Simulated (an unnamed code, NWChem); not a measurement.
# CH4GeS: results and run times by method

CH4GeS (SMILES S=[CH][GeH3]) has 7 atoms, and is taken here as neutral and with spin multiplicity 1. A run at the CCSD(T)/def2-TZVPP level (177 basis functions) needed 64 s in the unnamed code, on 2 threads of an Arm Neoverse V1.

Neighbour distances: Ge–C 1.96 Å, C–S 1.61 Å, Ge–H 1.53 to 1.54 Å, C–H 1.09 Å. Single points, computed with the unnamed code. Each one ran with 2 threads of an Arm Neoverse V1.

| Method | Basis | Energy (hartree) | Correlation energy (hartree) | HOMO–LUMO gap (eV) | Dipole (D) | Wall time | Notes |
| --- | --- | --- | --- | --- | --- | --- | --- |
| LDA | def2-TZVPP (177 functions) | −2510.76725 | – | 1.56 | – | 1.4 s |  |
| revPBE-D4 | def2-TZVPP (177 functions) | −2515.46062 | – | 1.66 | – | 2.5 s |  |
| B97M-V | def2-TZVPP (177 functions) | −2515.20110 | – | 2.07 | – | 11 s |  |
| r²SCAN-D4 | def2-TZVPP (177 functions) | −2515.62592 | – | 1.93 | 1.65 | 6.5 s | also forces |
| HSE06-D4 | def2-TZVPP (177 functions) | −2515.22854 | – | 2.97 | – | 3.9 s |  |
| PBE0-D4 | def2-TZVPP (177 functions) | −2515.23821 | – | 3.76 | – | 3.5 s |  |
| r²SCANh-D4 | def2-TZVPP (177 functions) | −2515.61354 | – | 2.73 | – | 7.0 s |  |
| PBE-QIDH | def2-TZVPP (177 functions) | −2514.81434 | – | – | – | 7.5 s | 15 frozen orbitals |
| MP2 | def2-QZVPP (336 functions) | −2514.01459 | −0.88291 | – | – | 23 s | 15 frozen orbitals |
| RPA@PBE | def2-TZVPP (177 functions) | −2514.01025 | −0.98755 | – | – | 5.0 s | 15 frozen orbitals |
| CCSD(T) | def2-TZVPP (177 functions) | −2513.73206 | −0.65558 | – | – | 64 s | 15 frozen orbitals |

At the same numerical settings on the same kind of machine, PBE-QIDH/def2-TZVPP took about 5.6 times as long as LDA/def2-TZVPP, RPA@PBE/def2-TZVPP about 3.7 times and CCSD(T)/def2-TZVPP about 47 times. No ratio to LDA/def2-TZVPP is drawn for r²SCAN-D4/def2-TZVPP or MP2/def2-QZVPP, since the runs differ in settings.

Neighbour distances: Ge–C 1.96 Å, C–S 1.61 Å, Ge–H 1.53 to 1.54 Å, C–H 1.09 Å. Single points, computed with NWChem 7.3.0. Each run used 1 thread of an Intel Xeon 6975P-C (Granite Rapids).

| Method | Basis | Energy (hartree) | Correlation energy (hartree) | HOMO–LUMO gap (eV) | Dipole (D) | Notes |
| --- | --- | --- | --- | --- | --- | --- |
| PBE | def2-TZVP (140 functions) | −2515.14239 | – | 1.64 | 1.51 | also forces |
| B3LYP | 6-31G* (77 functions) | −2515.42304 | – | 3.43 | 1.75 | Cartesian functions; also forces |
| B2PLYP | 6-31G (57 functions) | −2514.63023 | – | – | – | 15 frozen orbitals |
| CCSD | STO-3G (36 functions) | −2484.79603 | −0.18432 | – | – | 15 frozen orbitals |

No ratio to PBE/def2-TZVP is drawn for B3LYP/6-31G*, B2PLYP/6-31G or CCSD/STO-3G, since the runs differ in settings.

The CCSD(T)/def2-TZVPP run was launched with `dft run in.yaml --threads 2 --pin off --events-out ev --progress --plain --max-ram 4352MiB`.

Each time is the wall time of a single run on a host shared with other jobs, which makes it rough. The times of the unnamed code are those of a development build of December 2026. Unless noted, its times include a search for a lower state from other starts. The results hold for the settings shown, and need not be converged.
